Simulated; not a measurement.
# Zr24N31: results and run times by method

The system is a supercell of composition Zr24N31 with a charge of +2 per cell. A run at the PBE0 level (55 atoms, 1×1×1 shifted k mesh) took 31 s, on one NVIDIA H100 GPU and 2 threads of an AMD EPYC 7R13 (Zen 3), building on an earlier run.

Cell: 55 atoms, edges of 9.660, 6.533 and 10.770 Å, angles of 90°, 12.36 Å³ per atom. Single points with forces, computed with an electronic-structure code. Settings: plane waves to 420 eV with PAW (an earlier set); a 1×1×1 shifted k mesh; spin-polarised; total moment held. Hardware for each run: one NVIDIA H100 GPU and 2 threads of an AMD EPYC 7R13 (Zen 3).

| Method | Gap (eV) | Largest force (eV/Å) | Net moment (μB) | Wall time | Notes |
| --- | --- | --- | --- | --- | --- |
| PBEsol | 0.13 | 2.848 | 1.00 | 9.4 s |  |
| PBE0 | 1.39 | 3.549 | 1.00 | 31 s | started from an earlier run |

No cost ratio is given, since the runs differ in settings. From PBEsol to PBE0 the gap goes from 0.13 to 1.39 eV. At one k point in this cell, the results of PBE0 may be off. The forces show that the atoms are well away from equilibrium.

Each time is the wall time of a single run on a shared host, where other jobs can slow it. Other jobs may have used the GPU too. The times of the program are those of a development build of December 2026. With spin, its times can include a search for a lower state. Gaps lie between the cell's highest filled and lowest empty level on the k mesh. The 1×1×1 mesh is coarse, and a denser one would cost more. Results belong to these settings; their convergence is not shown here.
